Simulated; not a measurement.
# How long does CCSD(T) take for CH2OS2?

CH2OS2 has 6 atoms, and is taken here as neutral and with spin multiplicity 1. A run at the CCSD(T)/def2-TZVPP level (174 basis functions) took 13 s, on 2 threads of an AMD EPYC 9R45 (Zen 5).

Neighbour distances: S–O 1.46 Å, C–S 1.59 to 1.79 Å, S–H 1.38 Å, C–H 1.10 Å. Single points, computed with an electronic-structure code. Settings: def2-TZVPP (174 functions). Hardware for each run: 2 threads of an AMD EPYC 9R45 (Zen 5).

| Method | Energy (hartree) | Correlation energy (hartree) | HOMO–LUMO gap (eV) | Wall time | Notes |
| --- | --- | --- | --- | --- | --- |
| PBE-D4 | −910.46341 | – | – | 0.65 s |  |
| r²SCAN-D4 | −910.80661 | – | – | 1.2 s |  |
| B3LYP-D4 | −910.95721 | – | – | 0.90 s |  |
| PBE0-D4 | −910.51434 | – | 4.08 | 0.95 s |  |
| ωB97M-V | −910.83211 | – | – | 2.6 s |  |
| CCSD(T) | −909.75160 | −0.81853 | – | 13 s | 12 frozen orbitals |

On like hardware and at like settings, ωB97M-V took about 2.2 times as long as r²SCAN-D4, and CCSD(T) about 10 times. No ratio to r²SCAN-D4 is drawn for B3LYP-D4 or PBE0-D4, because of a very short run.

The CCSD(T) run was launched with `dft run in.yaml --threads 2 --pin off --events-out ev --progress --plain --max-ram 4352MiB`.

Times are wall-clock times, each measured once on a shared host, where other jobs can slow it. The program was a development build of December 2026, and later builds may differ in speed. Unless noted, its times include a search for a lower state from other starts. The results hold for the settings shown, and need not be converged.
